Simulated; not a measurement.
# The cost of calculations on CH3AlClMg

CH3AlClMg has 7 atoms, and is taken here with a charge of −1 and with spin multiplicity 1. A run at the r²SCAN-D4/def2-SVPD level (116 basis functions) needed 2.1 s, on 2 threads of an Arm Neoverse V2. Every run below took under ten seconds.

Neighbour distances include: Al–Cl 2.20 Å, Mg–Cl 2.72 Å, Mg–Al 2.71 Å, Al–C 1.98 Å. Single points, computed with an electronic-structure code. Hardware for each run: 2 threads of an Arm Neoverse V2.

| Method | Basis | Energy (hartree) | Wall time | Notes |
| --- | --- | --- | --- | --- |
| r²SCAN-D4 | def2-SVPD (116 functions) | −942.21416 | 2.1 s | no search from other starts |
| HF | STO-3G (35 functions) | −929.62407 | 0.10 s |  |

No cost ratio is given, since the runs differ in settings.

The r²SCAN-D4/def2-SVPD run was launched with `dft run input.yaml --threads 2 --pin off --max-ram 4350MiB --events-out events.jsonl --progress --plain --runs-dir runs`.

Each time is the wall time of a single run on a shared host, where other jobs can slow it. The times of the program are those of a development build of December 2026. Unless noted, its times include a search for a lower state from other starts. Results belong to these settings; their convergence is not shown here.
